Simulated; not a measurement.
# C2H9FN2Si: results and run times by method

C2H9FN2Si (SMILES CC[Si](N)(N)F) has 15 atoms, and is taken here as neutral and with spin multiplicity 1. A run at the CCSD(T)/def2-TZVPP level (323 basis functions) needed 13 s, on one NVIDIA H100 GPU and 2 threads of an AMD EPYC 7R13 (Zen 3). Every run below took under a minute.

Neighbour distances include: Si–F 1.61 Å, Si–N 1.70 Å, Si–C 1.86 Å, C–C 1.53 Å. Single points, computed with an electronic-structure code. Each one ran with one NVIDIA H100 GPU and 2 threads of an AMD EPYC 7R13 (Zen 3).

| Method | Basis | Energy (hartree) | Correlation energy (hartree) | HOMO–LUMO gap (eV) | Dipole (D) | Wall time | Notes |
| --- | --- | --- | --- | --- | --- | --- | --- |
| PBE-D4 | def2-TZVPP (323 functions) | −580.27775 | – | 5.85 | 1.71 | 4.0 s | also forces |
| r²SCAN-D4 | def2-TZVPP (323 functions) | −580.59207 | – | 6.90 | 1.73 | 4.7 s | also forces |
| B3LYP-D4 | def2-TZVPP (323 functions) | −580.81339 | – | 7.51 | 1.74 | 6.0 s | also forces |
| PBE0-D4 | def2-TZVPP (323 functions) | −580.33106 | – | 8.09 | – | 4.0 s |  |
| ωB97X-V | def2-TZVPP (323 functions) | −580.63063 | – | 12.39 | – | 6.0 s |  |
| B2PLYP | def2-TZVPP (323 functions) | −580.43162 | – | – | – | 5.5 s | 10 frozen orbitals |
| MP2 | def2-QZVPP (625 functions) | −579.81043 | −1.23874 | – | – | 6.0 s | 10 frozen orbitals |
| CCSD(T) | def2-TZVPP (323 functions) | −579.78685 | −1.23889 | – | – | 13 s | 10 frozen orbitals |

No ratio to PBE-D4/def2-TZVPP is drawn for the higher levels, because of different settings or a GPU on a shared host.

The CCSD(T)/def2-TZVPP run was launched with `dft run in.yaml --threads 2 --pin off --events-out ev --progress --plain --max-ram 22528MiB --backend cuda --devices 0, --max-vram 18GiB`.

Each time is the wall time of a single run on a shared host, where other jobs can slow it. Other jobs may have used the GPU too. The program was a development build of December 2026, and later builds may differ in speed. Unless noted, its times include a search for a lower state from other starts. Results belong to these settings; their convergence is not shown here.
